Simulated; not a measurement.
# AlSnSi2H6 at 2 levels of theory: results, times and hardware

AlSnSi2H6 has 10 atoms, and is taken here with a charge of +1 and with spin multiplicity 1. A run at the r²SCAN-D4/def2-SVP level (110 basis functions) needed 2.0 s, on 2 threads of an Intel Xeon 6975P-C (Granite Rapids).

Neighbour distances: Sn–Si 2.68 Å, Al–Si 2.42 to 2.52 Å, Si–H 1.51 to 1.69 Å, Al–H 1.72 to 1.88 Å. Single points, run with an electronic-structure code. Each one ran with 2 threads of an Intel Xeon 6975P-C (Granite Rapids).

| Method | Basis | Energy (hartree) | HOMO–LUMO gap (eV) | Wall time | Notes |
| --- | --- | --- | --- | --- | --- |
| r²SCAN-D4 | def2-SVP (110 functions) | −1038.69579 | 1.68 | 2.0 s | no search from other starts; core potential |
| HF | STO-3G (60 functions) | −6776.60567 | – | 0.63 s |  |

No cost ratio is given, since the runs differ in settings.

The r²SCAN-D4/def2-SVP run was launched with `dft run input.yaml --threads 2 --pin off --max-ram 4350MiB --events-out events.jsonl --progress --plain --runs-dir runs`.

Times are wall-clock times, each measured once on a shared host, where other jobs can slow it. The times of the program are those of a development build of December 2026. Unless noted, its times include a search for a lower state from other starts. Results belong to these settings; their convergence is not shown here.
